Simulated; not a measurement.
What r²SCAN and PBE0 cost for CH2FNTe

CH2FNTe (SMILES NC(F)=[Te]) has 6 atoms, and is taken here as neutral and with spin multiplicity 3, which need not be its ground state. A run at the PBE0/def2-TZVPD level (191 basis functions) took 51 s, on 1 thread of an Arm Neoverse V1. Every run below took under a minute.

Neighbour distances: C–Te 2.03 Å, C–F 1.33 Å, C–N 1.33 Å, N–H 1.01 to 1.02 Å. Single point, run with an electronic-structure code. Settings: def2-TZVPD (191 functions); unrestricted; core potential. PBE0 took 51 s on 1 thread of an Arm Neoverse V1. Result: energy −461.71533 hartree.

Another geometry was used too. Neighbour distances: C–Te 1.99 Å, C–F 1.35 Å, C–N 1.34 Å, N–H 1.00 to 1.01 Å. Single point, computed with an electronic-structure code. Settings: def2-SVP (78 functions); unrestricted; no search from other starts; core potential. r²SCAN-D4 took 8.4 s on 1 thread of an Arm Neoverse V1. Result: energy −461.66662 hartree.

The PBE0/def2-TZVPD run was launched with:
    dft run input.yaml --threads 1 --pin off --max-ram 2610MiB --events-out events.jsonl --progress --plain --runs-dir runs

Times are wall-clock times, each measured once on a shared host, where other jobs can slow it. The program was a development build of December 2026, and later builds may differ in speed. Unless noted, its times include a search for a lower state from other starts. Results belong to these settings; their convergence is not shown here.
